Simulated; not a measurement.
# Timings for V3S4: PBE and r²SCAN

The system is a crystal of composition V3S4. A run at the r²SCAN level (14 atoms, 3×3×7 k mesh) finished in 19 s, on 4 threads of an Intel Xeon Platinum 8488C (Sapphire Rapids). Every run below took under a minute.

Cell: 14 atoms, space group P6_3/m, edges of 9.118, 9.118 and 3.304 Å, angles of 90°, 90° and 120°, 16.99 Å³ per atom. Single points with forces and stress, run with an electronic-structure code. Settings: no spin polarisation.

| Method | Basis | k mesh | Gap (eV) | Pressure (GPa) | Largest force (eV/Å) | Wall time | Hardware | Notes |
| --- | --- | --- | --- | --- | --- | --- | --- | --- |
| PBE | PAW, 420 eV | 2×2×5 | none | −2.7 | 0.404 | 3.7 s | 4 threads, Intel Xeon at 2.7 GHz |  |
| r²SCAN | PAW (an earlier set), 500 eV | 3×3×7 | none | −3.4 | 0.526 | 19 s | 4 threads, Intel Xeon Platinum 8488C (Sapphire Rapids) | also fields on a grid |

No ratio is drawn from the two times, since the runs differ in hardware and settings.

The r²SCAN run was launched with `dft run input.yaml --threads 4 --pin off --max-ram 10240MiB --backend cpu --events-out ev --progress --plain --runs-dir out`.

Times are wall-clock times, each measured once on a shared host, where other jobs can slow it. The times of the program are those of a development build of December 2026. Results belong to these settings; their convergence is not shown here.
